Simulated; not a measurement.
# How long does MP2 take for CH3O2?

CH3O2 (SMILES O.[CH]=O) has 6 atoms, and is taken here as neutral and with spin multiplicity 2. A geometry optimisation at the MP2/def2-TZVPP level (135 basis functions) took 1.9 min, on 2 threads of an Intel Xeon at 2.5 GHz (Skylake/Cascade Lake). Every run below took under five minutes.

Neighbour distances at the start: C–O 1.17 Å, O–H 0.96 Å, C–H 1.12 Å. No bond of normal length joins H2O and CHO, which come within 2.22 Å. Geometry optimisations, run with an electronic-structure code. Settings: def2-TZVPP (135 functions); unrestricted. Each one ran with 2 threads of an Intel Xeon at 2.5 GHz (Skylake/Cascade Lake).
- PBE-D4: 66 s; energy −190.16215 hartree, dipole 3.68 D
- r²SCAN-D4: 89 s; energy −190.26929 hartree, dipole 3.94 D
- B3LYP-D4: 46 s; energy −190.37743 hartree, dipole 4.11 D
- B2PLYP (3 frozen orbitals): 3.1 min; energy −190.23999 hartree
- MP2 (3 frozen orbitals): 1.9 min; energy −189.99192 hartree, correlation energy −0.62848 hartree

No ratio to PBE-D4 is drawn for the higher levels, because of different settings or possibly different numbers of steps.

The MP2 run was launched with `dft run input.yaml --threads 2 --pin off --max-ram 5120MiB --backend cpu --events-out ev --progress --plain --runs-dir out`.

Times are wall-clock times, each measured once on a host shared with other jobs, which makes it rough. The times of the program are those of a development build of December 2026. Unless noted, its times include a search for a lower state from other starts. Results belong to these settings; their convergence is not shown here.
